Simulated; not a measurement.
How long does PBE0 take for C2H3GeNa?

C2H3GeNa (SMILES C[C]1=[Ge+][Na-]1) has 7 atoms, and is taken here as neutral and with spin multiplicity 3, which need not be its ground state. A run at the PBE0/def2-TZVPD level (190 basis functions) took 49 s, on 2 threads of an Arm Neoverse V1. Every run below took under a minute.

Neighbour distances include: Na–Ge 2.83 Å, Ge–C 1.75 Å, Na–C 2.47 Å, C–C 1.49 Å. Single point, computed with an electronic-structure code. Settings: def2-TZVPD (190 functions); unrestricted. PBE0 took 49 s on 2 threads of an Arm Neoverse V1. Result: energy −2316.74587 hartree.

Another geometry was used too. Neighbour distances include: Na–Ge 2.70 Å, Ge–C 1.75 Å, Na–C 2.47 Å, C–C 1.49 Å. Single point, computed with an electronic-structure code. Settings: def2-SVP (90 functions); unrestricted; no search from other starts. r²SCAN-D4 took 9.3 s on 2 threads of an Arm Neoverse V1. Result: energy −2316.72083 hartree.

The PBE0/def2-TZVPD run was launched with:
    dft run input.yaml --threads 2 --pin off --max-ram 4350MiB --events-out events.jsonl --progress --plain --runs-dir runs

Each time is the wall time of a single run on a shared host, where other jobs can slow it. The program was a development build of December 2026, and later builds may differ in speed. Unless noted, its times include a search for a lower state from other starts. Results belong to these settings; their convergence is not shown here.
